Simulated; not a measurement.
# LiCaSb at 2 levels of theory: results, times and hardware

The system is a crystal of composition LiCaSb. A relaxation of cell and atoms at the r²SCAN level (12 atoms, 4×6×3 k mesh) needed 4.8 min, on 2 threads of an Arm Neoverse V2, building on an earlier run. Every run below took under ten minutes.

Starting cell: 12 atoms, space group Pnma, edges of 7.942, 4.756 and 8.348 Å, angles of 90°, 26.28 Å³ per atom. Relaxation of cell and atoms, run with an electronic-structure code. Further output: DOS, Bader charges, populations and fields on a grid. Settings: plane waves to 500 eV with PAW; a 4×6×3 k mesh; no spin polarisation; started from an earlier run. r²SCAN took 4.8 min on 2 threads of an Arm Neoverse V2. Result: relaxed volume 24.56 Å³/atom, gap 1.01 eV.

Starting cell: 12 atoms, space group Pnma, edges of 7.658, 4.652 and 8.300 Å, angles of 90°, 24.64 Å³ per atom. Relaxation of cell and atoms, computed with an electronic-structure code. Settings: plane waves to 420 eV with PAW; a 6×8×4 k mesh; no spin polarisation. PBE took 7.6 min on 1 thread of an Arm Neoverse V1. Result: relaxed volume 24.71 Å³/atom, gap 0.65 eV.

The r²SCAN run was launched with `dft run input.yaml --threads 2 --pin off --max-ram 3584MiB --backend cpu --events-out ev --progress --plain --runs-dir out`.

Each time is the wall time of a single run on a host shared with other jobs, which makes it rough. The times of the program are those of a development build of December 2026. Gaps are read on the k mesh, which can miss the band edges. The results hold for the settings shown, and need not be converged.
